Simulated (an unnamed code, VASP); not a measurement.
# Timings for Ga10Si16P10: PBEsol, HSE06 and more

The system is an interface cell of composition Ga10Si16P10. A run at the HSE06 level (36 atoms, 4×3×1 k mesh) finished in 35 s in the unnamed code, on one NVIDIA GB300 GPU and 8 threads of an Arm Neoverse V2.

Cell: 36 atoms, edges of 3.842, 5.433 and 34.602 Å, angles of 90°. Single points with forces, populations and analysis of states, run with the unnamed code. Settings: a 4×3×1 k mesh; no spin polarisation. Each run used one NVIDIA GB300 GPU and 8 threads of an Arm Neoverse V2.

| Method | Basis | Gap (eV) | Largest force (eV/Å) | Wall time |
| --- | --- | --- | --- | --- |
| r²SCAN | PAW, 500 eV | 1.01 | 0.043 | 4.3 s |
| HSE06 | PAW, 420 eV | 1.42 | 0.110 | 35 s |

No cost ratio is given, since the runs differ in settings.

The cell is the same as above. Single point with forces and stress, computed with VASP 6.6.1. Settings: plane waves to 400 eV with PAW (Ga_d, P, Si); a 6×4×1 k mesh; no spin polarisation. PBEsol result: gap 0.69 eV, largest force 0.012 eV/Å.

The HSE06 run was launched with `dft run in.yaml --threads 8 --pin off --max-ram 76000MiB --runs-dir r --events-out ev --progress --plain --backend cuda --devices 0,`.

Times are wall-clock times, each measured once on a host shared with other jobs, which makes it rough. Other jobs may have used the GPU too. The times of the unnamed code are those of a development build of December 2026. Gaps lie between the cell's highest filled and lowest empty level on the k mesh. The results hold for the settings shown, and need not be converged.
